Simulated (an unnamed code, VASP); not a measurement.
How long does HSE06 take for Mg3Zn5S8?

The system is a periodic cell of composition Mg3Zn5S8. A run at the HSE06 level (64 atoms, 1×1×1 k mesh) needed 18 s in the unnamed code, on one NVIDIA GB200 GPU and 8 threads of an Arm Neoverse V2.

Cell: 64 atoms, space group P1, edges of 10.934 Å, angles of 90°, 20.42 Å³ per atom. Single point with forces, populations and analysis of states, computed with the unnamed code. Settings: plane waves to 420 eV with PAW; a 1×1×1 k mesh; no spin polarisation. HSE06 took 18 s on one NVIDIA GB200 GPU and 8 threads of an Arm Neoverse V2. Result: gap 3.77 eV, largest force 0.246 eV/Å.

The cell is the same as above. Single point with forces and stress, run with VASP 6.6.1. Settings: plane waves to 520 eV with PAW (Mg, S, Zn); a 1×1×1 shifted k mesh; no spin polarisation; symmetry off; PBEsol. Result: gap 3.27 eV, pressure 0.1 GPa, largest force 0.027 eV/Å.

The HSE06 run was launched with:
    dft run in.yaml --threads 8 --pin off --max-ram 118750MiB --runs-dir r --events-out ev --progress --plain --backend cuda --devices 0, --max-vram 170GiB

Each time is the wall time of a single run on a shared host, where other jobs can slow it. Other jobs may have used the GPU too. The unnamed code was a development build of December 2026, and later builds may differ in speed. Gaps are read on the k mesh, which can miss the band edges. The results hold for the settings shown, and need not be converged.
